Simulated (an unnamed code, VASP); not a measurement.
# How long does HSE06 take for LiZnPSe4?

The system is a crystal of composition LiZnPSe4. A run at the HSE06 level (7 atoms, 2×2×4 k mesh) took 46 min in VASP, with 1 MPI rank on an AMD EPYC 7R13 (Zen 3).

Cell: 7 atoms, space group I-4, edges of 5.993, 5.993 and 6.295 Å, angles of 61.6°, 61.6° and 90°, 23.88 Å³ per atom. Single point with forces and stress, computed with VASP 6.6.1. Settings: plane waves to 650 eV with PAW (Li_sv, P, Se, Zn); a 2×2×4 k mesh; no spin polarisation. HSE06 took 46 min with 1 MPI rank on an AMD EPYC 7R13 (Zen 3). Result: gap 3.09 eV, pressure 4.6 GPa, largest force 1.174 eV/Å.

The forces show that the atoms are well away from equilibrium. The time of HSE06 includes a first step with PBE, which took 71 s.

Another cell: 7 atoms, space group I-4, edges of 6.045, 6.045 and 6.350 Å, angles of 61.6°, 61.6° and 90°, 24.52 Å³ per atom. Single point with forces, stress, bands on a path, DOS, Bader charges, populations and fields on a grid, computed with the unnamed code. Settings: plane waves to 500 eV with PAW; a 6×6×6 k mesh; no spin polarisation; started from an earlier run; r²SCAN. Result: gap 2.41 eV, pressure 2.8 GPa, largest force 1.061 eV/Å.

The forces show that the atoms are well away from equilibrium.

Each step of the HSE06 run was launched with `mpirun -np 1 vasp_std > vasp.out`.

Times are wall-clock times, each measured once on a host shared with other jobs, which makes it rough. The unnamed code was a development build of December 2026. Gaps are read on the k mesh, which can miss the band edges. Results belong to these settings; their convergence is not shown here.
